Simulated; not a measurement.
# Sn2H4F2: results and run times by method

Sn2H4F2 has 8 atoms, and is taken here as neutral and with spin multiplicity 1. A run at the CCSD(T)/def2-SVP level (100 basis functions) took 11 s, on 2 threads of an Intel Xeon Platinum 8488C (Sapphire Rapids).

Neighbour distances: Sn–F 2.17 Å, Sn–H 1.79 to 1.96 Å. No bond of normal length joins Sn2H3F2 and H, which come within 1.14 Å. Single points, computed with an electronic-structure code. Settings: core potential. Each run used 2 threads of an Intel Xeon Platinum 8488C (Sapphire Rapids).

| Method | Basis | Energy (hartree) | Correlation energy (hartree) | Wall time | Notes |
| --- | --- | --- | --- | --- | --- |
| MP2 | def2-TZVPP (218 functions) | −629.19930 | −1.17622 | 5.7 s | 10 frozen orbitals |
| CCSD(T) | def2-SVP (100 functions) | −628.41080 | −0.65712 | 11 s | 10 frozen orbitals |

No cost ratio is given, since the runs differ in settings.

The CCSD(T)/def2-SVP run was launched with `dft run input.yaml --threads 2 --pin off --max-ram 4350MiB --events-out events.jsonl --progress --plain --runs-dir runs`.

Times are wall-clock times, each measured once on a host shared with other jobs, which makes it rough. The times of the program are those of a development build of December 2026. Unless noted, its times include a search for a lower state from other starts. Results belong to these settings; their convergence is not shown here.
